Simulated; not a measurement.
# What PBE and PBE0 cost for C5H12F3NO3S

C5H12F3NO3S (SMILES C[N+](C)(C)C.O=S(=O)([O-])C(F)(F)F) has 25 atoms, and is taken here as neutral and with spin multiplicity 3, which need not be its ground state. A run at the PBE0-D4/def2-SVP level (246 basis functions) needed 34 s, on 4 threads of an Arm Neoverse V2. Every run below took under a minute.

Neighbour distances include: S–O 1.48 to 1.52 Å, C–S 1.89 Å, C–F 1.34 to 1.36 Å, C–N 1.50 to 1.51 Å. No bond of normal length joins C4H12N and CF3O3S, which come within 2.11 Å. Single points, run with an electronic-structure code. Settings: def2-SVP (246 functions); unrestricted; no search from other starts. Each run used 4 threads of an Arm Neoverse V2.
- PBE-D4 (started from an earlier run): 15 s; energy −1173.90176 hartree
- PBE0-D4: 34 s; energy −1173.91121 hartree

No ratio is drawn from the two times, since the runs differ in settings.

The PBE0-D4 run was launched with `dft run in.yaml --threads 4 --pin off --events-out ev --progress --plain --max-ram 6963MiB`.

Each time is the wall time of a single run on a host shared with other jobs, which makes it rough. The program was a development build of December 2026, and later builds may differ in speed. The results hold for the settings shown, and need not be converged.
